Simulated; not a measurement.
# Timings for CH3BNS: PBE, CCSD(T) and more

CH3BNS has 7 atoms, and is taken here with a charge of −1 and with spin multiplicity 1. A run at the CCSD(T)/def2-TZVPPD level (213 basis functions) took 91 s, on 2 threads of an Arm Neoverse V2. Every run below took under five minutes.

Neighbour distances include: B–S 1.75 Å, C–N 1.25 Å, B–N 1.45 Å, C–H 1.10 Å. Single points, computed with an electronic-structure code. Settings: def2-TZVPPD (213 functions). Each run used 2 threads of an Arm Neoverse V2.
- PBE-D4: 2.6 s; energy −517.51228 hartree
- r²SCAN-D4: 5.5 s; energy −517.73621 hartree
- B3LYP-D4: 4.1 s; energy −517.87194 hartree
- PBE0-D4: 3.8 s; energy −517.54937 hartree, HOMO–LUMO gap 4.04 eV
- ωB97M-V: 13 s; energy −517.76317 hartree
- CCSD(T) (8 frozen orbitals): 91 s; energy −517.10012 hartree, correlation energy −0.71379 hartree

At the same numerical settings on the same kind of machine, r²SCAN-D4 took about 2.1 times as long as PBE-D4, ωB97M-V about 4.8 times and CCSD(T) about 35 times.

The CCSD(T) run was launched with `dft run in.yaml --threads 2 --pin off --events-out ev --progress --plain --max-ram 4352MiB`.

Times are wall-clock times, each measured once on a shared host, where other jobs can slow it. The times of the program are those of a development build of December 2026. Unless noted, its times include a search for a lower state from other starts. Results belong to these settings; their convergence is not shown here.
